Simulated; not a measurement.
# RbBi2: results and run times by method

The system is a crystal of composition RbBi2. A relaxation of cell and atoms at the r²SCAN level (6 atoms, 6×6×6 k mesh) needed 37 s, on 4 threads of an Intel Xeon at 2.7 GHz. Every run below took under a minute.

Starting cell: 6 atoms, space group Fd-3m, edges of 6.842 Å, angles of 60°, 37.75 Å³ per atom. Relaxations of cell and atoms, run with an electronic-structure code. Settings: a 6×6×6 k mesh; no spin polarisation. Each run used 4 threads of an Intel Xeon at 2.7 GHz.

| Method | Basis | Relaxed volume (Å³/atom) | Gap (eV) | Wall time | Notes |
| --- | --- | --- | --- | --- | --- |
| PBE-D3(BJ) | PAW, 420 eV | 35.91 | none | 14 s |  |
| PBEsol | PAW, 420 eV | 35.58 | none | 20 s |  |
| r²SCAN | PAW, 500 eV | 36.87 | none | 37 s | also fields on a grid |

No ratio to PBE-D3(BJ) is drawn for r²SCAN, since the runs differ in settings.

The r²SCAN run was launched with `dft run input.yaml --threads 4 --pin off --max-ram 10240MiB --backend cpu --events-out ev --progress --plain --runs-dir out`.

Times are wall-clock times, each measured once on a shared host, where other jobs can slow it. The times of the program are those of a development build of December 2026. Results belong to these settings; their convergence is not shown here.
